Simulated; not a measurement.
# Si8O15F at 3 levels of theory: results, times and hardware

The system is a supercell of composition Si8O15F with a charge of +1 per cell. A run at the HSE06 level (24 atoms, 1×1×1 shifted k mesh) finished in 14 s, on 8 threads of an AMD EPYC 7R43 (Zen 3), building on an earlier run. Every run below took under a minute.

Cell: 24 atoms, edges of 8.726, 8.726 and 7.186 Å, angles of 65.7°, 65.7° and 48.6°, 15.27 Å³ per atom. Single points with forces, computed with an electronic-structure code. Settings: a 1×1×1 shifted k mesh; no spin polarisation. Each one ran with 8 threads of an AMD EPYC 7R43 (Zen 3).

| Method | Basis | Gap (eV) | Largest force (eV/Å) | Wall time | Notes |
| --- | --- | --- | --- | --- | --- |
| PBE | PAW (an earlier set), 550 eV | 5.75 | 0.009 | 3.2 s |  |
| r²SCAN | PAW (an earlier set), 500 eV | 6.44 | 0.314 | 4.0 s |  |
| HSE06 | PAW (an earlier set), 420 eV | 7.60 | 0.380 | 14 s | started from an earlier run; also populations and analysis of states |

No ratio to PBE is drawn for r²SCAN or HSE06, since the runs differ in settings.

The HSE06 run was launched with `dft run input.yaml --threads 8 --pin off --max-ram 18841MiB --backend cpu --events-out ev --progress --plain --runs-dir out`.

Each time is the wall time of a single run on a host shared with other jobs, which makes it rough. The program was a development build of December 2026, and later builds may differ in speed. Gaps lie between the cell's highest filled and lowest empty level on the k mesh. The 1×1×1 mesh is coarse, and a denser one would cost more. Results belong to these settings; their convergence is not shown here.
